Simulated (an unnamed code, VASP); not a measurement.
# EuCr: results and run times by method

The system is a crystal of composition EuCr. A run at the r²SCAN level (2 atoms, 5×5×5 shifted k mesh) needed 2.2 min in VASP, with 1 MPI rank on an Intel Xeon Platinum 8488C (Sapphire Rapids).

Starting cell: 2 atoms, space group Pm-3m, edges of 3.571 Å, angles of 90°, 22.76 Å³ per atom. Relaxation of cell and atoms, run with the unnamed code. Further output: populations and fields on a grid. Settings: plane waves to 420 eV with PAW; a 16×16×16 k mesh; spin-polarised; PBE. Result: relaxed volume 24.98 Å³/atom, no gap, net moment 3.03 μB.

Another cell: 2 atoms, space group Pm-3m, edges of 3.682 Å, angles of 90°, 24.95 Å³ per atom. Single point with fields on a grid, run with VASP 6.6.1. Settings: plane waves to 800 eV with PAW (Cr_pv, Eu); a 5×5×5 shifted k mesh; no spin polarisation. r²SCAN took 2.2 min with 1 MPI rank on an Intel Xeon Platinum 8488C (Sapphire Rapids). Result: no gap, pressure −13.7 GPa.

The time of r²SCAN includes a first step with PBE, which took 44 s.

Each step of the r²SCAN run was launched with `mpirun -np 1 vasp_std > vasp.out`.

Times are wall-clock times, each measured once on a host shared with other jobs, which makes it rough. Some runs may not have reached the lowest state. Results belong to these settings; their convergence is not shown here.
